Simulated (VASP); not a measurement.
The cost of calculations on MgPb2N2

The system is a crystal of composition MgPb2N2. A run at the r²SCAN level (5 atoms, 6×6×2 k mesh) finished in 2.9 min in VASP, with 1 MPI rank on an AMD EPYC (Zen 5). Every run below took under five minutes.

Cell: 5 atoms, space group P-3m1, edges of 3.392, 3.392 and 9.235 Å, angles of 90°, 90° and 120°, 18.40 Å³ per atom. Single points with forces and stress, computed with VASP 6.6.1. Settings: no spin polarisation.

Method  Basis                      k mesh  Gap (eV)  Pressure (GPa)  Largest force (eV/Å)  Wall time  Hardware                      Notes
PBE     PAW (Mg, N, Pb_d), 600 eV  8×8×3   0.62      −0.3            0.031                 71 s       1 MPI rank, Intel Xeon
PBEsol  PAW (Mg, N, Pb_d), 600 eV  8×8×3   0.57      −3.6            0.297                 62 s       1 MPI rank, Intel Xeon
r²SCAN  PAW (Mg, N, Pb_d), 660 eV  6×6×2   0.93      −2.7            0.339                 2.9 min    1 MPI rank, AMD EPYC (Zen 5)  also fields on a grid

No ratio to PBE is drawn for r²SCAN, since the runs differ in hardware and settings. The time of r²SCAN includes a first step with PBE, which took 39 s.

Each step of the r²SCAN run was launched with:
    mpirun -np 1 vasp_std > vasp.out

Each time is the wall time of a single run on a shared host, where other jobs can slow it. Gaps are read on the k mesh, which can miss the band edges. The results hold for the settings shown, and need not be converged.
